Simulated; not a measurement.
# Timings for GaSb2: PBE, CCSD(T) and more

GaSb2 has 3 atoms, and is taken here as neutral and with spin multiplicity 2. A run at the CCSD(T)/def2-SVP level (84 basis functions) took 6.5 s, on 4 threads of an Arm Neoverse V2, building on an earlier run. Every run below took under a minute.

Neighbour distances: Sb–Sb 2.57 Å, Ga–Sb 2.93 Å. Single points, computed with an electronic-structure code. Settings: unrestricted; no search from other starts. Each run used 4 threads of an Arm Neoverse V2.

| Method | Basis | Energy (hartree) | Correlation energy (hartree) | Wall time | Notes |
| --- | --- | --- | --- | --- | --- |
| PBE-D4 | def2-TZVP (148 functions) | −2405.12294 | – | 2.0 s | core potential; started from an earlier run |
| revPBE-D4 | def2-TZVP (148 functions) | −2405.37646 | – | 2.1 s | core potential; started from an earlier run |
| B97M-V | def2-TZVP (148 functions) | −2405.01783 | – | 9.0 s | core potential; started from an earlier run |
| r²SCAN-D4 | def2-TZVP (148 functions) | −2405.58287 | – | 8.0 s | core potential; started from an earlier run |
| HF | STO-3G (72 functions) | −14403.78060 | – | 5.5 s |  |
| B3LYP-D4 | def2-TZVP (148 functions) | −2405.62812 | – | 4.2 s | core potential; started from an earlier run |
| PBE0-D4 | def2-TZVP (148 functions) | −2405.17129 | – | 6.0 s | core potential; started from an earlier run |
| ωB97M-V | def2-TZVP (148 functions) | −2405.22100 | – | 37 s | core potential; started from an earlier run |
| MP2 | def2-TZVP (148 functions) | −2402.66775 | −0.84824 | 4.5 s | 17 frozen orbitals; core potential; started from an earlier run |
| RPA@PBE | def2-TZVP (148 functions) | −2402.95624 | −1.19984 | 4.7 s | 17 frozen orbitals; core potential; started from an earlier run |
| CCSD(T) | def2-SVP (84 functions) | −2401.98471 | −0.42932 | 6.5 s | 17 frozen orbitals; core potential; started from an earlier run |

No ratio to PBE-D4/def2-TZVP is drawn for the higher levels, because of different settings or a start from an earlier run. ⟨S²⟩ of the unrestricted determinant reaches 1.45, against 0.75 for a pure spin state. The T1 diagnostic reaches 0.048, so coupled cluster is less dependable here than usual.

The CCSD(T)/def2-SVP run was launched with `dft run in.yaml --threads 4 --pin off --events-out ev --progress --plain --max-ram 3916MiB`.

Times are wall-clock times, each measured once on a host shared with other jobs, which makes it rough. The times of the program are those of a development build of December 2026. The results hold for the settings shown, and need not be converged.
